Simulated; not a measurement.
CH3AlSe: results and run times by method

CH3AlSe (SMILES [CH2]1[AlH][Se]1) has 6 atoms, and is taken here as neutral and with spin multiplicity 1. A run at the CCSD(T)/def2-TZVPP level (163 basis functions) finished in 32 s, on 2 threads of an Arm Neoverse V1. Every run below took under a minute.

Neighbour distances include: Al–Se 2.24 Å, C–Se 2.07 Å, Al–C 1.92 Å, Al–H 1.57 Å. Single points, computed with an electronic-structure code. Hardware for each run: 2 threads of an Arm Neoverse V1.

Method      Basis                       Energy (hartree)  Correlation energy (hartree)  HOMO–LUMO gap (eV)  Dipole (D)  Wall time  Notes
LDA         def2-TZVPP (163 functions)  −2679.06064       –                             3.41                –           1.1 s
BLYP-D4     def2-TZVPP (163 functions)  −2683.93987       –                             3.44                –           1.8 s
B97M-V      def2-TZVPP (163 functions)  −2683.41896       –                             3.91                –           9.0 s
r²SCAN-D4   def2-TZVPP (163 functions)  −2683.85020       –                             4.02                2.21        4.5 s      also forces
HSE06-D4    def2-TZVPP (163 functions)  −2683.46209       –                             4.51                –           2.9 s
PBE0-D4     def2-TZVPP (163 functions)  −2683.46758       –                             5.27                –           2.7 s
r²SCAN0-D4  def2-TZVPP (163 functions)  −2683.83358       –                             5.59                –           4.7 s
PBE-QIDH    def2-TZVPP (163 functions)  −2683.05108       –                             –                   –           4.4 s      15 frozen orbitals
MP2         def2-QZVPP (306 functions)  −2682.28166       −0.83426                      –                   –           13 s       15 frozen orbitals
RPA@PBE     def2-TZVPP (163 functions)  −2682.18448       −0.83444                      –                   –           3.7 s      15 frozen orbitals
CCSD(T)     def2-TZVPP (163 functions)  −2681.95079       −0.55910                      –                   –           32 s       15 frozen orbitals

On like hardware and at like settings, PBE-QIDH/def2-TZVPP took about 4.2 times as long as LDA/def2-TZVPP, RPA@PBE/def2-TZVPP about 3.5 times and CCSD(T)/def2-TZVPP about 30 times. No ratio to LDA/def2-TZVPP is drawn for r²SCAN-D4/def2-TZVPP or MP2/def2-QZVPP, since the runs differ in settings.

The CCSD(T)/def2-TZVPP run was launched with:
    dft run in.yaml --threads 2 --pin off --events-out ev --progress --plain --max-ram 4352MiB

Each time is the wall time of a single run on a shared host, where other jobs can slow it. The times of the program are those of a development build of December 2026. Unless noted, its times include a search for a lower state from other starts. The results hold for the settings shown, and need not be converged.
